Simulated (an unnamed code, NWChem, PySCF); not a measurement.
What PBE and CCSD(T) cost for Si3NH9

Si3NH9 (SMILES [SiH3]N([SiH3])[SiH3]) has 13 atoms, and is taken here as neutral and with spin multiplicity 1. A run at the CCSD(T)/def2-TZVPP level (283 basis functions) needed 2.7 min in the unnamed code, on 4 threads of an Arm Neoverse V1.

Neighbour distances: Si–N 1.74 Å, Si–H 1.48 to 1.49 Å. Single points, run with the unnamed code. Hardware for each run: 4 threads of an Arm Neoverse V1.

Method     Basis                       Energy (hartree)  Correlation energy (hartree)  HOMO–LUMO gap (eV)  Dipole (D)  Wall time  Notes
LDA        def2-TZVPP (283 functions)  −924.72809        –                             4.98                –           1.6 s
revPBE-D4  def2-TZVPP (283 functions)  −928.56521        –                             5.30                –           2.6 s
B97M-V     def2-TZVPP (283 functions)  −928.51363        –                             5.80                –           11 s
r²SCAN-D4  def2-TZVPP (283 functions)  −928.63152        –                             5.84                0.14        6.5 s      also forces
HSE06-D4   def2-TZVPP (283 functions)  −928.28760        –                             6.57                –           4.1 s
LC-ωPBE    def2-TZVPP (283 functions)  −928.44221        –                             12.20               –           3.3 s
PBE0-D4    def2-TZVPP (283 functions)  −928.31200        –                             7.34                –           3.8 s
B2PLYP     def2-TZVPP (283 functions)  −928.33273        –                             –                   –           7.0 s      16 frozen orbitals
MP2        def2-QZVPP (537 functions)  −927.28080        −0.63888                      –                   –           31 s       16 frozen orbitals
RPA@PBE    def2-TZVPP (283 functions)  −927.66433        −1.11853                      –                   –           6.5 s      16 frozen orbitals
CCSD(T)    def2-TZVPP (283 functions)  −927.29610        −0.68530                      –                   –           2.7 min    16 frozen orbitals

At the same numerical settings on the same kind of machine, B2PLYP/def2-TZVPP took about 4.4 times as long as LDA/def2-TZVPP, RPA@PBE/def2-TZVPP about 4.1 times and CCSD(T)/def2-TZVPP about 100 times. No ratio to LDA/def2-TZVPP is drawn for r²SCAN-D4/def2-TZVPP or MP2/def2-QZVPP, since the runs differ in settings.

Another geometry was used too. Neighbour distances: Si–N 1.75 Å, Si–H 1.49 to 1.50 Å. NMR calculations, run with PySCF 2.14.0 (with in-house routines). Settings: pcSseg-2 (291 functions); density fitting. Hardware for each run: 1 thread of an Arm Neoverse V1.

Method  Mean H shielding (ppm)  HOMO–LUMO gap (eV)
PBE     26.26                   5.03
B3LYP   26.72                   6.78

Another geometry was used too. Neighbour distances: Si–N 1.74 Å, Si–H 1.49 Å. The geometry need not be a minimum. Single points, computed with the unnamed code.

Method   Basis                       Energy (hartree)  Correlation energy (hartree)  Wall time  Hardware                                            Notes
PBE-D4   def2-TZVPP (283 functions)  −928.21166        –                             2.6 s      4 threads, AMD EPYC 7R13 (Zen 3)
MP2      def2-QZVPP (537 functions)  −927.28262        −0.63777                      6.0 s      1 × NVIDIA H100 + 4 threads, AMD EPYC 7R13 (Zen 3)  16 frozen orbitals
CCSD(T)  def2-TZVPP (283 functions)  −927.29784        −0.68415                      9.6 s      1 × NVIDIA H100 + 4 threads, AMD EPYC 7R13 (Zen 3)  16 frozen orbitals

No ratio to PBE-D4/def2-TZVPP is drawn for MP2/def2-QZVPP or CCSD(T)/def2-TZVPP, since the runs differ in hardware or settings.

Neighbour distances: Si–N 1.74 Å, Si–H 1.49 Å. Single points, computed with NWChem 7.3.0. Settings: 6-31G* (86 functions). Each one ran with 1 thread of an AMD EPYC 7R43 (Zen 3).

Method   Energy (hartree)  Correlation energy (hartree)  HOMO–LUMO gap (eV)  Notes
PBE      −928.06865        –                             5.27                also forces
HF       −926.48569        –                             –                   also forces
B3LYP    −928.68621        –                             7.08                also forces
MP2      −926.88319        −0.39749                      –                   16 frozen orbitals; also forces
CCSD(T)  −926.95414        −0.46845                      –                   16 frozen orbitals

With matching settings and hardware, B3LYP took about as long as PBE. No ratio to PBE is drawn for MP2 or CCSD(T), since the runs differ in settings. MP2 gives 85 % of the correlation energy of CCSD(T).

The CCSD(T)/def2-TZVPP (CPU) run was launched with:
    dft run in.yaml --threads 4 --pin off --events-out ev --progress --plain --max-ram 10444MiB

Each time is the wall time of a single run on a host shared with other jobs, which makes it rough. Other jobs may have used the GPU too. The times of the unnamed code are those of a development build of December 2026. Unless noted, its times include a search for a lower state from other starts. The results hold for the settings shown, and need not be converged.
